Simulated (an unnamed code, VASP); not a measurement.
# Na3GaAs2: PBEsol and r²SCAN

The system is a crystal of composition Na3GaAs2. A relaxation of cell and atoms at the r²SCAN+rVV10 level (6 atoms, 6×6×6 k mesh) took 86 s in the unnamed code, on 2 threads of an Arm Neoverse V2.

Starting cell: 6 atoms, space group Immm, edges of 6.772 Å, angles of 137.7°, 132.5° and 65.5°, 25.31 Å³ per atom. Relaxation of cell and atoms, computed with the unnamed code. Settings: plane waves to 500 eV with PAW; a 6×6×6 k mesh; no spin polarisation. r²SCAN+rVV10 took 86 s on 2 threads of an Arm Neoverse V2. Result: relaxed volume 25.21 Å³/atom, no gap.

The cell is the same as at the start above. Single point with forces and stress, computed with VASP 6.6.1. Settings: plane waves to 500 eV with PAW (As, Ga_d, Na_pv); a 6×6×6 k mesh; no spin polarisation; PBEsol. Result: no gap, pressure 0.1 GPa, largest force 0.048 eV/Å.

The r²SCAN+rVV10 run was launched with `dft run input.yaml --threads 2 --pin off --max-ram 2211MiB --backend cpu --events-out ev --progress --plain --runs-dir out`.

Times are wall-clock times, each measured once on a host shared with other jobs, which makes it rough. The times of the unnamed code are those of a development build of December 2026. Results belong to these settings; their convergence is not shown here.
